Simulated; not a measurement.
# C2H6NaO2: results and run times by method

C2H6NaO2 has 11 atoms, and is taken here with a charge of +1 and with spin multiplicity 1. A run at the r²SCAN-D4/def2-SVP level (101 basis functions) finished in 1.4 s, on 2 threads of an Arm Neoverse V2. Every run below took under ten seconds.

Neighbour distances include: Na–O 2.04 to 2.06 Å, Na–C 2.88 Å, C–O 1.39 Å, C–C 1.31 Å. Single points, computed with an electronic-structure code. Hardware for each run: 2 threads of an Arm Neoverse V2.

| Method | Basis | Energy (hartree) | Wall time | Notes |
| --- | --- | --- | --- | --- |
| r²SCAN-D4 | def2-SVP (101 functions) | −391.99838 | 1.4 s | no search from other starts |
| HF | STO-3G (35 functions) | −385.78273 | 0.10 s |  |

No cost ratio is given, since the runs differ in settings.

The r²SCAN-D4/def2-SVP run was launched with `dft run input.yaml --threads 2 --pin off --max-ram 4350MiB --events-out events.jsonl --progress --plain --runs-dir runs`.

Times are wall-clock times, each measured once on a shared host, where other jobs can slow it. The times of the program are those of a development build of December 2026. Unless noted, its times include a search for a lower state from other starts. The results hold for the settings shown, and need not be converged.
